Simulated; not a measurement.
# How long does B3LYP take for GeH2S2F2?

GeH2S2F2 (SMILES [F][Ge]([F])([SH])[SH]) has 7 atoms, and is taken here as neutral and with spin multiplicity 3, which need not be its ground state. A run at the B3LYP/6-31G* level (107 basis functions) finished in 38 s, on 1 thread of an Intel Xeon Platinum 8488C (Sapphire Rapids). Every run below took under a minute.

Neighbour distances: Ge–S 2.18 to 2.19 Å, Ge–F 1.72 Å, S–H 1.34 to 1.35 Å. Single points, run with an electronic-structure code. Settings: unrestricted. Each run used 1 thread of an Intel Xeon Platinum 8488C (Sapphire Rapids).
- HF (STO-3G, 48 functions): 5.4 s; energy −3035.17322 hartree
- B3LYP (6-31G*, 107 functions): 38 s; energy −3073.96613 hartree

No cost ratio is given, since the runs differ in settings.

The B3LYP/6-31G* run was launched with `dft run input.yaml --threads 1 --pin off --max-ram 2610MiB --events-out events.jsonl --progress --plain --runs-dir runs`.

Times are wall-clock times, each measured once on a host shared with other jobs, which makes it rough. The times of the program are those of a development build of December 2026. Unless noted, its times include a search for a lower state from other starts. Results belong to these settings; their convergence is not shown here.
